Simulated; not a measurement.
# C10H22O at 3 levels of theory: results, times and hardware

C10H22O has 33 atoms, and is taken here with a charge of +1 and with spin multiplicity 2. A run at the PBE0-D4/def2-TZVP level (473 basis functions) needed 46 s, on 4 threads of an Arm Neoverse V2.

Neighbour distances: C–O 1.40 Å, C–C 1.52 to 1.53 Å, O–H 0.96 Å, C–H 1.10 to 1.11 Å. Single points, run with an electronic-structure code. Settings: def2-TZVP (473 functions); unrestricted; no search from other starts. Each run used 4 threads of an Arm Neoverse V2.

| Method | Energy (hartree) | Wall time | Notes |
| --- | --- | --- | --- |
| PBE-D4 | −468.76183 | 23 s | started from an earlier run |
| PBE0-D4 | −468.80930 | 46 s |  |
| r²SCAN0-D4 | −469.03230 | 63 s | started from an earlier run |

No ratio to PBE-D4 is drawn for PBE0-D4 or r²SCAN0-D4, because of different settings or a start from an earlier run.

The PBE0-D4 run was launched with `dft run in.yaml --threads 4 --pin off --events-out ev --progress --plain --max-ram 6963MiB`.

Times are wall-clock times, each measured once on a shared host, where other jobs can slow it. The program was a development build of December 2026, and later builds may differ in speed. Results belong to these settings; their convergence is not shown here.
